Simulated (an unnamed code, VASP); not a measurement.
# The cost of calculations on LiYAs4

The system is a crystal of composition LiYAs4. A run at the r²SCAN level (6 atoms, 9×9×5 k mesh) took 38 min in VASP, with 1 MPI rank on an Intel Xeon.

Cell: 6 atoms, space group P-6m2, edges of 4.539, 4.539 and 7.226 Å, angles of 90°, 90° and 120°, 21.49 Å³ per atom. Single point with forces, stress and fields on a grid, computed with the unnamed code. Settings: plane waves to 420 eV with PAW; a 5×5×3 k mesh; no spin polarisation; PBEsol. Result: no gap, pressure −2.2 GPa, largest force 1.052 eV/Å.

The forces show that the atoms are well away from equilibrium.

Another cell: 6 atoms, space group P-6m2, edges of 4.432, 4.432 and 7.055 Å, angles of 90°, 90° and 120°, 20.00 Å³ per atom. Single point with forces and stress, run with VASP 6.6.1. Settings: plane waves to 830 eV with PAW (As, Li_sv, Y_sv); a 9×9×5 k mesh; no spin polarisation. r²SCAN took 38 min with 1 MPI rank on an Intel Xeon. Result: no gap, pressure 4.4 GPa, largest force 1.144 eV/Å.

The forces show that the atoms are well away from equilibrium. The time of r²SCAN includes a first step with PBE, which took 9.4 min.

Each step of the r²SCAN run was launched with `mpirun -np 1 vasp_std > vasp.out`.

Each time is the wall time of a single run on a host shared with other jobs, which makes it rough. Results belong to these settings; their convergence is not shown here.
